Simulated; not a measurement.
# Hf15Si16O64 at 2 levels of theory: results, times and hardware

The system is a supercell of composition Hf15Si16O64 with a charge of −2 per cell. A run at the r²SCAN level (95 atoms, 1×1×1 k mesh) finished in 3.2 s, on one NVIDIA H100 GPU and 4 threads of an AMD EPYC 7R13 (Zen 3). Every run below took under ten seconds.

Cell: 95 atoms, edges of 11.159 Å, angles of 106.9°, 106.9° and 114.8°, 11.19 Å³ per atom. Single points with forces, run with an electronic-structure code. Settings: a 1×1×1 k mesh; no spin polarisation. Each run used one NVIDIA H100 GPU and 4 threads of an AMD EPYC 7R13 (Zen 3).
- PBE (plane waves to 420 eV with PAW (an earlier set); started from an earlier run): 1.8 s; no gap, largest force 0.024 eV/Å
- r²SCAN (plane waves to 500 eV with PAW (an earlier set)): 3.2 s; no gap, largest force 0.478 eV/Å

No ratio is drawn from the two times, since the runs differ in settings.

Each time is the wall time of a single run on a host shared with other jobs, which makes it rough. Other jobs may have used the GPU too. The program was a development build of December 2026, and later builds may differ in speed. The 1×1×1 mesh is coarse, and a denser one would cost more. Results belong to these settings; their convergence is not shown here.
